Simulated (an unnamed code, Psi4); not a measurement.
# SiNH2F: results and run times by method

SiNH2F has 5 atoms, and is taken here with a charge of +1 and with spin multiplicity 2. A run at the PBE0/def2-TZVPD level (138 basis functions) needed 4.5 s in the unnamed code, on 1 thread of an Intel Xeon Platinum 8488C (Sapphire Rapids).

Neighbour distances: Si–F 1.65 Å, Si–N 1.71 Å, N–H 1.01 to 1.02 Å. Single point, computed with Psi4 1.11. Settings: pcseg-1 (56 functions); unrestricted; density fitting; CAM-B3LYP. Result: energy −444.90642 hartree.

Another geometry was used too. Neighbour distances: Si–F 1.66 Å, Si–N 1.71 Å, N–H 1.01 to 1.02 Å. Single point, computed with the unnamed code. Settings: def2-TZVPD (138 functions); unrestricted. PBE0 took 4.5 s on 1 thread of an Intel Xeon Platinum 8488C (Sapphire Rapids). Result: energy −444.79752 hartree.

The PBE0/def2-TZVPD run was launched with `dft run input.yaml --threads 1 --pin off --max-ram 2610MiB --events-out events.jsonl --progress --plain --runs-dir runs`.

Each time is the wall time of a single run on a shared host, where other jobs can slow it. The unnamed code was a development build of December 2026, and later builds may differ in speed. Unless noted, its times include a search for a lower state from other starts. The results hold for the settings shown, and need not be converged.
